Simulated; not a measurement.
Timings for GaNHO: PBE, CCSDT(Q) and more

GaNHO has 4 atoms, and is taken here with a charge of +1 and with spin multiplicity 1. A run at the CCSDT(Q)/cc-pVDZ level (60 basis functions) needed 16 min, on 1 thread of an Arm Neoverse N1.

Neighbour distances: Ga–O 1.65 Å, Ga–N 1.82 Å, N–H 1.03 Å. Single points, run with an electronic-structure code. Settings: cc-pVDZ (60 functions); unrestricted. Hardware for each run: 1 thread of an Arm Neoverse N1.

Method    Energy (hartree)  Correlation energy (hartree)  Wall time  Notes
PBE       −2054.51207       –                             33 s
B97M-V    −2054.54453       –                             96 s
r²SCAN    −2054.86953       –                             2.4 min
HF        −2052.73790       –                             19 s
B3LYP     −2054.99050       –                             34 s
PBE0      −2054.54928       –                             53 s
ωB97M-V   −2054.80181       –                             96 s
B2PLYP    −2054.41746       –                             2.7 min    16 frozen orbitals
MP2       −2053.05146       −0.31355                      44 s       16 frozen orbitals; also forces
RPA@PBE   −2053.23210       −0.57318                      47 s       16 frozen orbitals
CCSD      −2053.08078       −0.34288                      60 s       16 frozen orbitals
CCSD(T)   −2053.08979       −0.35189                      63 s       16 frozen orbitals
CCSDT(Q)  −2053.09252       −0.35461                      16 min     16 frozen orbitals

No ratio to PBE is drawn for the higher levels, because of different settings or searches for a lower state. ⟨S²⟩ of the unrestricted determinant reaches 1.04, against 0.00 for a pure spin state. CCSDT(Q) lies 2.73 millihartree below CCSD(T).

The CCSDT(Q) run was launched with:
    dft run in.yaml --threads 1 --pin off --events-out ev --progress --plain --max-ram 2393MiB

Each time is the wall time of a single run on a shared host, where other jobs can slow it. The program was a development build of December 2026, and later builds may differ in speed. Unless noted, its times include a search for a lower state from other starts. Results belong to these settings; their convergence is not shown here.
